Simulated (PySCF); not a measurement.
# What PBE0 and HSE06 cost for C5H6F2NO2

C5H6F2NO2 (SMILES C[n+]1ccoc1OC(F)F) has 16 atoms, and is taken here with a charge of +1 and with spin multiplicity 1. An NMR calculation at the HSE06/pcSseg-1 level (200 basis functions) finished in 68 s in PySCF, on 1 thread of an Intel Xeon Platinum 8488C (Sapphire Rapids). Every run below took under five minutes.

Neighbour distances include: C–F 1.31 to 1.33 Å, C–O 1.31 to 1.42 Å, C–N 1.32 to 1.44 Å, C–C 1.35 Å. NMR calculations, computed with PySCF 2.14.0 (with in-house routines). Settings: density fitting. Hardware for each run: 1 thread of an Intel Xeon Platinum 8488C (Sapphire Rapids).
- HSE06 (pcSseg-1, 200 functions): 68 s; mean C shielding 67.4 ppm, mean H shielding 25.72 ppm, HOMO–LUMO gap 6.29 eV
- PBE0 (pcSseg-1, 200 functions; also field gradients and fields on a grid): 42 s; mean C shielding 68.3 ppm, mean H shielding 25.71 ppm, HOMO–LUMO gap 7.08 eV
- WP04 (6-31G*, 152 functions; also field gradients): 25 s; mean C shielding 77.5 ppm, mean H shielding 26.90 ppm, HOMO–LUMO gap 5.83 eV

No ratio to HSE06/pcSseg-1 is drawn for PBE0/pcSseg-1 or WP04/6-31G*, since the runs differ in settings.

Each time is the wall time of a single run on a host shared with other jobs, which makes it rough. Results belong to these settings; their convergence is not shown here.
